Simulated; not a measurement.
How long does CCSD(T) take for CH2BClSi?

CH2BClSi (SMILES Cl[Si]1=CB1) has 6 atoms, and is taken here as neutral and with spin multiplicity 1. A run at the CCSD(T)/def2-TZVP level (148 basis functions) needed 22 s, on 1 thread of an Arm Neoverse V2. Every run below took under a minute.

Neighbour distances include: Si–Cl 2.04 Å, Si–C 1.82 Å, B–Si 1.91 Å, B–C 1.46 Å. Single points, run with an electronic-structure code. Each one ran with 1 thread of an Arm Neoverse V2.

Method     Basis                    Energy (hartree)  Wall time  Notes
r²SCAN-D4  def2-SVP (74 functions)  −813.42514        1.6 s      no search from other starts
HF         STO-3G (30 functions)    −803.03802        0.12 s

No cost ratio is given, since the runs differ in settings.

Another geometry was used too. Neighbour distances include: Si–Cl 2.05 Å, Si–C 1.73 Å, B–Si 1.89 Å, B–C 1.50 Å. Single point, run with an electronic-structure code. Settings: def2-TZVP (148 functions). CCSD(T) (12 frozen orbitals) took 22 s on 1 thread of an Arm Neoverse V2. Result: energy −812.75416 hartree, correlation energy −0.60899 hartree.

The CCSD(T)/def2-TZVP run was launched with:
    dft run input.yaml --threads 1 --pin off --max-ram 2610MiB --events-out events.jsonl --progress --plain --runs-dir runs

Times are wall-clock times, each measured once on a host shared with other jobs, which makes it rough. The program was a development build of December 2026, and later builds may differ in speed. Unless noted, its times include a search for a lower state from other starts. The results hold for the settings shown, and need not be converged.
